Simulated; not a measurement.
# The cost of calculations on GaNH6

GaNH6 has 8 atoms, and is taken here as neutral and with spin multiplicity 1. A run at the CCSD(T)/def2-TZVPP level (163 basis functions) took 34 s, on 2 threads of an Intel Xeon Platinum 8375C (Ice Lake). Every run below took under a minute.

Neighbour distances: Ga–N 1.81 Å, Ga–H 1.56 Å, N–H 1.01 Å, H–H 0.75 Å. No bond of normal length joins GaNH4 and H2, which come within 2.96 Å. Single points, computed with an electronic-structure code. Each one ran with 2 threads of an Intel Xeon Platinum 8375C (Ice Lake).

| Method | Basis | Energy (hartree) | Correlation energy (hartree) | HOMO–LUMO gap (eV) | Wall time | Notes |
| --- | --- | --- | --- | --- | --- | --- |
| BLYP-D4 | def2-TZVPP (163 functions) | −1983.26454 | – | – | 1.5 s |  |
| PBE-D4 | def2-TZVPP (163 functions) | −1982.84491 | – | – | 2.1 s |  |
| B97M-V | def2-TZVPP (163 functions) | −1982.83883 | – | – | 8.5 s |  |
| r²SCAN-D4 | def2-TZVPP (163 functions) | −1983.17067 | – | – | 3.0 s |  |
| HF | STO-3G (29 functions) | −1958.06414 | – | – | 0.25 s |  |
| B3LYP-D4 | def2-TZVPP (163 functions) | −1983.28460 | – | – | 2.1 s |  |
| PBE0-D4 | def2-TZVPP (163 functions) | −1982.89175 | – | 6.82 | 2.9 s |  |
| ωB97M-V | def2-TZVPP (163 functions) | −1983.06685 | – | – | 6.5 s |  |
| B2PLYP | def2-TZVPP (163 functions) | −1982.80036 | – | – | 4.4 s | 10 frozen orbitals |
| MP2 | def2-QZVPP (326 functions) | −1981.99069 | −0.75579 | – | 18 s | 10 frozen orbitals |
| RPA@PBE | def2-TZVPP (163 functions) | −1981.96369 | −0.81650 | – | 4.6 s | 10 frozen orbitals |
| CCSD(T) | def2-TZVPP (163 functions) | −1981.71936 | −0.52911 | – | 34 s | 10 frozen orbitals |

With matching settings and hardware, B2PLYP/def2-TZVPP took about 2.1 times as long as PBE-D4/def2-TZVPP, RPA@PBE/def2-TZVPP about 2.2 times and CCSD(T)/def2-TZVPP about 16 times. No ratio to PBE-D4/def2-TZVPP is drawn for MP2/def2-QZVPP, since the runs differ in settings.

The CCSD(T)/def2-TZVPP run was launched with `dft run in.yaml --threads 2 --pin off --events-out ev --progress --plain --max-ram 4352MiB`.

Each time is the wall time of a single run on a host shared with other jobs, which makes it rough. The times of the program are those of a development build of December 2026. Unless noted, its times include a search for a lower state from other starts. Results belong to these settings; their convergence is not shown here.
